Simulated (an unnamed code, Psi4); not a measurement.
# What PBE0 cost for CH2BCl2F

CH2BCl2F has 7 atoms, and is taken here with a charge of −1 and with spin multiplicity 2. A run at the PBE0/def2-TZVPD level (224 basis functions) finished in 40 s in the unnamed code, on 1 thread of an AMD EPYC (Zen 3).

Neighbour distances include: C–Cl 1.80 Å, B–Cl 1.75 Å, B–F 1.32 Å, B–C 1.57 Å. Single point, run with the unnamed code. Settings: def2-TZVPD (224 functions); unrestricted; no search from other starts. PBE0 took 40 s on 1 thread of an AMD EPYC (Zen 3). Result: energy −1084.11621 hartree.

Another geometry was used too. Neighbour distances include: C–Cl 1.83 Å, B–Cl 1.76 Å, B–F 1.32 Å, B–C 1.57 Å. Single point, run with Psi4 1.11. Settings: def2-SVPD (133 functions); unrestricted; density fitting; B3LYP. Result: energy −1084.14558 hartree.

The highest filled level lies above zero in at least one run, where the extra charge is then held only by the finite basis.

The PBE0/def2-TZVPD run was launched with `dft run input.yaml --threads 1 --pin off --max-ram 2610MiB --events-out events.jsonl --progress --plain --runs-dir runs`.

Times are wall-clock times, each measured once on a host shared with other jobs, which makes it rough. The unnamed code was a development build of December 2026, and later builds may differ in speed. The results hold for the settings shown, and need not be converged.
